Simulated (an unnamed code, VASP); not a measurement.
# How long does r²SCAN take for CF4?

The system is a crystal of composition CF4. A relaxation of cell and atoms at the r²SCAN+rVV10 level (10 atoms, 4×4×4 k mesh) needed 1.8 min in the unnamed code, on 4 threads of an Intel Xeon 6975P-C (Granite Rapids).

Starting cell: 10 atoms, space group P2_1/c, edges of 5.391, 5.202 and 5.582 Å, angles of 90°, 95° and 90°, 15.60 Å³ per atom. Relaxation of cell and atoms, run with the unnamed code. Settings: plane waves to 500 eV with PAW; a 4×4×4 k mesh; no spin polarisation. r²SCAN+rVV10 took 1.8 min on 4 threads of an Intel Xeon 6975P-C (Granite Rapids). Result: relaxed volume 10.86 Å³/atom, gap 4.52 eV.

The cell is the same as at the start above. Single point with forces and stress, run with VASP 6.6.1. Settings: plane waves to 600 eV with PAW (C, F); a 6×6×4 k mesh; no spin polarisation; PBEsol. Result: gap 3.93 eV, pressure 0.8 GPa, largest force 0.379 eV/Å.

The r²SCAN+rVV10 run was launched with `dft run input.yaml --threads 4 --pin off --max-ram 4608MiB --backend cpu --events-out ev --progress --plain --runs-dir out`.

Each time is the wall time of a single run on a host shared with other jobs, which makes it rough. The unnamed code was a development build of December 2026, and later builds may differ in speed. Gaps are read on the k mesh, which can miss the band edges. The results hold for the settings shown, and need not be converged.
